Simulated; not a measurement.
How long does B97 take for C5H5NO?

C5H5NO (SMILES [O-][n+]1ccccc1) has 12 atoms, and is taken here as neutral and with spin multiplicity 3, which need not be its ground state. A run at the B97/def2-mTZVPP level (168 basis functions) finished in 11 s, on 4 threads of an Intel Xeon. Every run below took under a minute.

Neighbour distances: N–O 1.26 Å, C–N 1.36 Å, C–C 1.37 to 1.39 Å, C–H 1.08 Å. Single point, computed with an electronic-structure code. Settings: 6-31G (73 functions); unrestricted. PBE-D3(BJ) took 3.5 s on 4 threads of an Intel Xeon. Result: energy −322.88400 hartree.

Another geometry was used too. Neighbour distances: N–O 1.21 Å, C–N 1.31 Å, C–C 1.32 to 1.33 Å, C–H 1.04 Å. The geometry need not be a minimum. Single point, computed with an electronic-structure code. Settings: def2-mTZVPP (168 functions); unrestricted. B97 took 11 s on 4 threads of an Intel Xeon. Result: energy −323.29230 hartree.

The B97/def2-mTZVPP run was launched with:
    dft run in.yaml --threads 4 --pin off --events-out ev --progress --plain --max-ram 10444MiB

Times are wall-clock times, each measured once on a host shared with other jobs, which makes it rough. The times of the program are those of a development build of December 2026. Unless noted, its times include a search for a lower state from other starts. Results belong to these settings; their convergence is not shown here.
